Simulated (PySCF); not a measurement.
# Timings for C8H9O2: ωB97X and PBE0

C8H9O2 (SMILES Cc1ccc(C([O-])O)cc1) has 19 atoms, and is taken here with a charge of −1 and with spin multiplicity 1. An NMR calculation at the PBE0/pcSseg-1 level (215 basis functions) took 28 s in PySCF, on 1 thread of an Arm Neoverse V2. Every run below took under a minute.

Neighbour distances: C–O 1.30 to 1.49 Å, C–C 1.39 to 1.55 Å, O–H 0.97 Å, C–H 1.09 to 1.14 Å. NMR calculation, run with PySCF 2.14.0 (with in-house routines). Settings: pcSseg-1 (215 functions); density fitting. PBE0 took 28 s on 1 thread of an Arm Neoverse V2. Result: mean C shielding 65.7 ppm, mean H shielding 26.66 ppm, HOMO–LUMO gap 4.06 eV.

The geometry is the same as above. Single point, computed with PySCF 2.14.0 (with in-house routines). Settings: ma-def2-SVP (225 functions); density fitting. ωB97X-D3(BJ) took 17 s on 1 thread of an Arm Neoverse V2. Result: energy −460.60758 hartree, HOMO–LUMO gap 7.07 eV.

Each time is the wall time of a single run on a shared host, where other jobs can slow it. The results hold for the settings shown, and need not be converged.
